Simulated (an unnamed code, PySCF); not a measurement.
# Timings for C2H2N: r²SCAN, PBE0 and more

C2H2N (SMILES [CH+]=[N+]=[CH-]) has 5 atoms, and is taken here with a charge of +1 and with spin multiplicity 1.

Neighbour distances: C–N 1.20 Å, C–H 1.06 Å. Single points, computed with the unnamed code. Each one ran with 1 thread of an Intel Xeon Platinum 8488C (Sapphire Rapids).

| Method | Basis | Energy (hartree) | Wall time | Notes |
| --- | --- | --- | --- | --- |
| r²SCAN-D4 | def2-SVP (52 functions) | −131.47108 | 2.3 s | no search from other starts |
| HF | STO-3G (17 functions) | −129.21707 | 0.20 s |  |

No ratio is drawn from the two times, since the runs differ in settings.

Another geometry was used too. Neighbour distances: C–N 1.23 Å, C–H 1.10 Å. Single point, run with PySCF 2.14.0 (with in-house routines). Settings: def2-TZVP (105 functions); density fitting; PBE0-D3(BJ). Result: energy −131.55725 hartree, HOMO–LUMO gap 2.83 eV.

The r²SCAN-D4/def2-SVP run was launched with `dft run input.yaml --threads 1 --pin off --max-ram 2610MiB --events-out events.jsonl --progress --plain --runs-dir runs`.

Each time is the wall time of a single run on a host shared with other jobs, which makes it rough. The unnamed code was a development build of December 2026, and later builds may differ in speed. Unless noted, its times include a search for a lower state from other starts. The results hold for the settings shown, and need not be converged.
